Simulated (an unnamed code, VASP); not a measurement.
Timings for BiOBr: r²SCAN

The system is a crystal of composition BiOBr. A relaxation of cell and atoms at the r²SCAN+rVV10 level (6 atoms, 6×6×4 k mesh) needed 38 min in VASP, with 1 MPI rank on an AMD EPYC (Zen 5).

Starting cell: 6 atoms, space group P6_3/mmc, edges of 4.424, 4.424 and 6.567 Å, angles of 90°, 90° and 120°, 18.55 Å³ per atom. Relaxation of cell and atoms, computed with VASP 6.6.1. Settings: plane waves to 660 eV with PAW (Bi_d, Br, O); a 6×6×4 k mesh; no spin polarisation. r²SCAN+rVV10 took 38 min with 1 MPI rank on an AMD EPYC (Zen 5). Result: relaxed volume 18.92 Å³/atom, no gap.

The time of r²SCAN+rVV10 includes a first relaxation with PBE, which took 11 min.

Starting cell: 6 atoms, space group P6_3/mmc, edges of 3.887, 3.887 and 9.900 Å, angles of 90°, 90° and 120°, 21.58 Å³ per atom. Relaxation of cell and atoms, run with the unnamed code. Further output: fields on a grid. Settings: plane waves to 420 eV with PAW; a 6×6×2 k mesh; no spin polarisation; PBEsol. Result: relaxed volume 18.55 Å³/atom, no gap.

Each step of the r²SCAN+rVV10 run was launched with:
    mpirun -np 1 vasp_std > vasp.out

Each time is the wall time of a single run on a shared host, where other jobs can slow it. The unnamed code was a development build of December 2026. Results belong to these settings; their convergence is not shown here.
